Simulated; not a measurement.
# What PBE and PBE0 cost for Co6

Co6 has 6 atoms, and is taken here with a charge of −1 and with spin multiplicity 12, which need not be its ground state. A run at the PBE0-D4/def2-SVP level (186 basis functions) took 4.9 min, on 4 threads of an Arm Neoverse V1, building on an earlier run. Every run below took under ten minutes.

Neighbour distances: Co–Co 2.21 to 2.37 Å. Single points, run with an electronic-structure code. Settings: def2-SVP (186 functions); unrestricted; no search from other starts; started from an earlier run. Each one ran with 4 threads of an Arm Neoverse V1.
- PBE-D4 (also forces): 42 s; energy −8294.20884 hartree
- r²SCAN-D4: 2.2 min; energy −8295.46782 hartree
- PBE0-D4: 4.9 min; energy −8294.05402 hartree

No ratio to PBE-D4 is drawn for r²SCAN-D4 or PBE0-D4, since the runs differ in settings. The highest filled level lies above zero in at least one run, where the extra charge is then held only by the finite basis. ⟨S²⟩ of the unrestricted determinant reaches 37.15, against 35.75 for a pure spin state.

The PBE0-D4 run was launched with `dft run in.yaml --threads 4 --pin off --events-out ev --progress --plain --max-ram 4787MiB`.

Times are wall-clock times, each measured once on a shared host, where other jobs can slow it. The program was a development build of December 2026, and later builds may differ in speed. Results belong to these settings; their convergence is not shown here.
